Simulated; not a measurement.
# C2HFKNa at 2 levels of theory: results, times and hardware

C2HFKNa has 6 atoms, and is taken here as neutral and with spin multiplicity 1. A run at the r²SCAN-D4/def2-SVP level (86 basis functions) finished in 2.0 s, on 2 threads of an Arm Neoverse V1. Every run below took under ten seconds.

Neighbour distances include: K–Na 3.17 Å, K–C 2.61 to 3.18 Å, Na–C 2.48 to 2.50 Å, C–F 1.36 Å. Single points, run with an electronic-structure code. Each one ran with 2 threads of an Arm Neoverse V1.

| Method | Basis | Energy (hartree) | Wall time | Notes |
| --- | --- | --- | --- | --- |
| r²SCAN-D4 | def2-SVP (86 functions) | −938.32944 | 2.0 s | no search from other starts |
| HF | STO-3G (38 functions) | −926.22715 | 0.18 s |  |

No cost ratio is given, since the runs differ in settings.

The r²SCAN-D4/def2-SVP run was launched with `dft run input.yaml --threads 2 --pin off --max-ram 4350MiB --events-out events.jsonl --progress --plain --runs-dir runs`.

Times are wall-clock times, each measured once on a host shared with other jobs, which makes it rough. The times of the program are those of a development build of December 2026. Unless noted, its times include a search for a lower state from other starts. Results belong to these settings; their convergence is not shown here.
